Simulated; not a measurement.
# Timings for In31GeAs32: PBEsol and HSE06

The system is a supercell of composition In31GeAs32 with a charge of +1 per cell. A run at the HSE06 level (64 atoms, 1×1×1 shifted k mesh) finished in 79 s, on one NVIDIA GB300 GPU and 8 threads of an Arm Neoverse V2. Every run below took under five minutes.

Cell: 64 atoms, edges of 12.175 Å, angles of 90°, 28.20 Å³ per atom. Single point with forces, populations and analysis of states, computed with an electronic-structure code. Settings: plane waves to 420 eV with PAW; a 1×1×1 shifted k mesh; no spin polarisation; symmetry off. HSE06 took 79 s on one NVIDIA GB300 GPU and 8 threads of an Arm Neoverse V2. Result: largest force 0.079 eV/Å.

At one k point in this cell, the results of HSE06 may be off.

Starting cell: 64 atoms, edges of 12.175 Å, angles of 90°, 28.20 Å³ per atom. Its atoms' positions may differ from those above. Relaxation of the atoms, computed with an electronic-structure code. Further output: populations. Settings: plane waves to 420 eV with PAW; a 1×1×1 shifted k mesh; no spin polarisation; symmetry off. PBEsol took 8.2 s on one NVIDIA GB300 GPU and 8 threads of an Arm Neoverse V2. Result: gap 0.89 eV.

The HSE06 run was launched with `dft run in.yaml --threads 8 --pin off --max-ram 118750MiB --runs-dir r --events-out ev --progress --plain --backend cuda --devices 0,`.

Each time is the wall time of a single run on a shared host, where other jobs can slow it. Other jobs may have used the GPU too. The times of the program are those of a development build of December 2026. Gaps lie between the cell's highest filled and lowest empty level on the k mesh. The results hold for the settings shown, and need not be converged.
